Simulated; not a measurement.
# Timings for SrHf7O15: PBE, HSE06 and more

The system is a supercell of composition SrHf7O15 with a charge of +1 per cell. A run at the HSE06 level (23 atoms, 1×1×1 shifted k mesh) took 33 s, on one NVIDIA H100 GPU and 2 threads of an AMD EPYC 7R13 (Zen 3), building on an earlier run. Every run below took under a minute.

Cell: 23 atoms, edges of 7.471, 6.784 and 7.336 Å, angles of 63.8°, 65.7° and 61.7°, 12.35 Å³ per atom. Single points with forces, run with an electronic-structure code. Settings: a 1×1×1 shifted k mesh; spin-polarised; total moment held. Each one ran with one NVIDIA H100 GPU and 2 threads of an AMD EPYC 7R13 (Zen 3).

| Method | Basis | Gap (eV) | Largest force (eV/Å) | Net moment (μB) | Wall time | Notes |
| --- | --- | --- | --- | --- | --- | --- |
| PBE | PAW (an earlier set), 550 eV | 0.51 | 0.030 | 1.00 | 3.9 s |  |
| r²SCAN | PAW (an earlier set), 500 eV | 0.93 | 0.391 | 1.00 | 5.5 s |  |
| HSE06 | PAW (an earlier set), 420 eV | 2.16 | 0.628 | 1.00 | 33 s | started from an earlier run; also populations, field gradients and analysis of states |

No ratio to PBE is drawn for r²SCAN or HSE06, since the runs differ in settings. At one k point in this cell, the results of HSE06 may be off.

Each time is the wall time of a single run on a shared host, where other jobs can slow it. Other jobs may have used the GPU too. The program was a development build of December 2026, and later builds may differ in speed. With spin, its times can include a search for a lower state. Gaps lie between the cell's highest filled and lowest empty level on the k mesh. The 1×1×1 mesh is coarse, and a denser one would cost more. Results belong to these settings; their convergence is not shown here.
